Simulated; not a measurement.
# How long does r²SCAN take for CH7Al2N?

CH7Al2N has 11 atoms, and is taken here as neutral and with spin multiplicity 1. A run at the r²SCAN-D4/def2-SVP level (99 basis functions) needed 2.0 s, on 2 threads of an Arm Neoverse V2.

Neighbour distances include: Al–N 1.83 to 1.98 Å, Al–C 2.00 to 2.36 Å, C–N 1.57 Å, Al–H 1.53 to 1.55 Å. Single points, computed with an electronic-structure code. Hardware for each run: 2 threads of an Arm Neoverse V2.

| Method | Basis | Energy (hartree) | Wall time | Notes |
| --- | --- | --- | --- | --- |
| r²SCAN-D4 | def2-SVP (99 functions) | −581.57323 | 2.0 s | no search from other starts |
| HF | STO-3G (35 functions) | −573.25233 | 0.12 s |  |

No ratio is drawn from the two times, since the runs differ in settings.

The r²SCAN-D4/def2-SVP run was launched with `dft run input.yaml --threads 2 --pin off --max-ram 4350MiB --events-out events.jsonl --progress --plain --runs-dir runs`.

Each time is the wall time of a single run on a host shared with other jobs, which makes it rough. The times of the program are those of a development build of December 2026. Unless noted, its times include a search for a lower state from other starts. Results belong to these settings; their convergence is not shown here.
